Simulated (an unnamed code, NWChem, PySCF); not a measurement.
# What PBE and CCSD(T) cost for C4H6CrS4

C4H6CrS4 (SMILES CC1[S][Cr+]2([S]C(C)=[S]->2)<-[S]=1) has 15 atoms, and is taken here with a charge of +1 and with spin multiplicity 4, which need not be its ground state. A run at the CCSD(T)/6-31G level (129 basis functions) finished in 69 s in the unnamed code, on 8 threads of an AMD EPYC 9R45 (Zen 5).

Neighbour distances: Cr–S 2.31 to 2.37 Å, C–S 1.68 to 1.71 Å, C–C 1.47 Å, C–H 1.09 Å. Single points, run with the unnamed code. Settings: unrestricted.

| Method | Basis | Energy (hartree) | Correlation energy (hartree) | Wall time | Hardware | Notes |
| --- | --- | --- | --- | --- | --- | --- |
| PBE | def2-SVP (189 functions) | −2791.27095 | – | 28 s | 8 threads, Intel Xeon Platinum 8259CL (Cascade Lake) | also forces |
| HF | def2-SVP (189 functions) | −2787.46620 | – | 4.1 min | 8 threads, Intel Xeon Platinum 8259CL (Cascade Lake) | also forces |
| PBE0 | def2-SVP (189 functions) | −2791.41194 | – | 28 s | 8 threads, Intel Xeon Platinum 8259CL (Cascade Lake) | also forces |
| MP2 | 6-31G (129 functions) | −2788.55043 | −0.70449 | 28 s | 8 threads, AMD EPYC 9R45 (Zen 5) | 29 frozen orbitals |
| CCSD(T) | 6-31G (129 functions) | −2788.69718 | −0.85125 | 69 s | 8 threads, AMD EPYC 9R45 (Zen 5) | 29 frozen orbitals |

No ratio to PBE/def2-SVP is drawn for PBE0/def2-SVP, MP2/6-31G or CCSD(T)/6-31G, because of different hardware or settings or searches for a lower state. ⟨S²⟩ of the unrestricted determinant reaches 5.07, against 3.75 for a pure spin state. MP2/6-31G gives 83 % of the correlation energy of CCSD(T)/6-31G. The T1 diagnostic reaches 0.080, so coupled cluster is less dependable here than usual.

The geometry is the same as above. Single points with forces, run with PySCF 2.14.0. Settings: def2-SVP (189 functions); unrestricted.

| Method | Energy (hartree) | Hardware | Notes |
| --- | --- | --- | --- |
| PBE | −2791.27095 | 8 threads, Intel Xeon Platinum 8375C (Ice Lake) |  |
| r²SCAN | −2792.17260 | 8 threads, AMD EPYC 9R14 (Zen 4) | density fitting with def2-universal-jkfit |
| HF | −2787.45610 | 8 threads, Intel Xeon Platinum 8375C (Ice Lake) |  |
| PBE0 | −2791.41194 | 8 threads, Intel Xeon Platinum 8375C (Ice Lake) |  |

⟨S²⟩ of the unrestricted determinant reaches 4.10, against 3.75 for a pure spin state.

The geometry is the same as above. Single points with forces, computed with NWChem 7.3.0. Settings: unrestricted.

| Method | Basis | Energy (hartree) | Hardware | Notes |
| --- | --- | --- | --- | --- |
| PBE | def2-SVP (189 functions) | −2791.27095 | 1 thread, AMD EPYC 7R43 (Zen 3) |  |
| r²SCAN-L | DGauss-DZVP (164 functions) | −2793.93016 | 1 thread, Intel Xeon 6975P-C (Granite Rapids) | density fitting with weigend coulomb fitting |
| PBE0 | def2-SVP (189 functions) | −2791.41194 | 1 thread, Intel Xeon 6975P-C (Granite Rapids) |  |

No ratio to PBE/def2-SVP is drawn for r²SCAN-L/DGauss-DZVP or PBE0/def2-SVP, since the runs differ in hardware or settings. ⟨S²⟩ of the unrestricted determinant reaches 4.02, against 3.75 for a pure spin state.

The CCSD(T)/6-31G run was launched with `dft run in.yaml --threads 8 --pin off --max-ram 17400MiB --events-out events.jsonl --progress --plain --runs-dir runs`.

Each time is the wall time of a single run on a host shared with other jobs, which makes it rough. The unnamed code was a development build of December 2026, and later builds may differ in speed. Unless noted, its times include a search for a lower state from other starts. Results belong to these settings; their convergence is not shown here.
